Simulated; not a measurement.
# How long does CCSD(T) take for K2H2O2?

K2H2O2 has 6 atoms, and is taken here with a charge of +1 and with spin multiplicity 2. A run at the CCSD(T)/def2-TZVPP level (156 basis functions) finished in 2.0 min, on 4 threads of an Arm Neoverse V1, building on an earlier run.

Neighbour distances: K–K 3.47 Å, K–O 2.45 Å, O–H 0.96 Å. Single points, computed with an electronic-structure code. Settings: unrestricted; no search from other starts; started from an earlier run. Each run used 4 threads of an Arm Neoverse V1.

| Method | Basis | Energy (hartree) | Correlation energy (hartree) | Wall time | Notes |
| --- | --- | --- | --- | --- | --- |
| PBE-D4 | def2-TZVP (140 functions) | −1350.82216 | – | 5.5 s |  |
| r²SCAN-D4 | def2-TZVP (140 functions) | −1351.26859 | – | 13 s |  |
| PBE0-D4 | def2-TZVP (140 functions) | −1350.89755 | – | 7.0 s |  |
| CCSD(T) | def2-TZVPP (156 functions) | −1349.96088 | −0.83594 | 2.0 min | 12 frozen orbitals |

No ratio to PBE-D4/def2-TZVP is drawn for r²SCAN-D4/def2-TZVP, PBE0-D4/def2-TZVP or CCSD(T)/def2-TZVPP, because of different settings or a start from an earlier run.

The CCSD(T)/def2-TZVPP run was launched with `dft run in.yaml --threads 4 --pin off --events-out ev --progress --plain --max-ram 3916MiB`.

Each time is the wall time of a single run on a shared host, where other jobs can slow it. The times of the program are those of a development build of December 2026. Results belong to these settings; their convergence is not shown here.
